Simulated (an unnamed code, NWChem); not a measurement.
# C3H7P at 2 levels of theory: results, times and hardware

C3H7P (SMILES CC(C)=P) has 11 atoms, and is taken here as neutral and with spin multiplicity 3, which need not be its ground state. A run at the dlDF/6-311G level (81 basis functions) needed 20 s in NWChem, on 1 thread of an AMD EPYC 9R45 (Zen 5).

Neighbour distances: C–P 1.68 Å, C–C 1.49 to 1.50 Å, P–H 1.40 Å, C–H 1.09 Å. Single point with forces, run with NWChem 7.3.0. Settings: 6-311G (81 functions); unrestricted. dlDF took 20 s on 1 thread of an AMD EPYC 9R45 (Zen 5). Result: energy −461.62778 hartree, dipole 1.72 D.

Neighbour distances: C–P 1.68 Å, C–C 1.49 to 1.50 Å, P–H 1.40 Å, C–H 1.09 Å. Single point, computed with the unnamed code. Settings: def2-SVP (95 functions); unrestricted; no search from other starts. r²SCAN-D4 result: energy −459.46090 hartree.

The dlDF/6-311G run was launched with `nwchem sp.nw > sp.out`.

Times are wall-clock times, each measured once on a host shared with other jobs, which makes it rough. Results belong to these settings; their convergence is not shown here.
